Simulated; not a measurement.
# CH6BN: results and run times by method

CH6BN has 9 atoms, and is taken here with a charge of +1 and with spin multiplicity 2. A run at the MP2/def2-QZVPP level (351 basis functions) finished in 2.1 min, on 2 threads of an Arm Neoverse N1. Every run below took under five minutes.

Neighbour distances include: C–N 1.30 Å, B–C 1.54 Å, N–H 1.01 Å, C–H 1.09 Å. Single points, computed with an electronic-structure code. Settings: unrestricted. Hardware for each run: 2 threads of an Arm Neoverse N1.

| Method | Basis | Energy (hartree) | Correlation energy (hartree) | Wall time | Notes |
| --- | --- | --- | --- | --- | --- |
| PBE-D4 | def2-TZVPP (177 functions) | −120.79082 | – | 14 s |  |
| r²SCAN-D4 | def2-TZVPP (177 functions) | −120.87948 | – | 37 s |  |
| B3LYP-D4 | def2-TZVPP (177 functions) | −120.97051 | – | 20 s |  |
| PBE0-D4 | def2-TZVPP (177 functions) | −120.80194 | – | 16 s |  |
| ωB97M-V | def2-TZVPP (177 functions) | −120.87737 | – | 55 s |  |
| B2PLYP | def2-TZVPP (177 functions) | −120.83662 | – | 18 s | 3 frozen orbitals |
| MP2 | def2-TZVPP (177 functions) | −120.61588 | −0.46593 | 16 s | 3 frozen orbitals |
| MP2 | def2-QZVPP (351 functions) | −120.65224 | −0.49648 | 2.1 min | 3 frozen orbitals |

No ratio to PBE-D4/def2-TZVPP is drawn for the higher levels, because of different settings or searches for a lower state.

The MP2/def2-QZVPP run was launched with `dft run in.yaml --threads 2 --pin off --events-out ev --progress --plain --max-ram 4352MiB`.

Times are wall-clock times, each measured once on a host shared with other jobs, which makes it rough. The times of the program are those of a development build of December 2026. Unless noted, its times include a search for a lower state from other starts. Results belong to these settings; their convergence is not shown here.
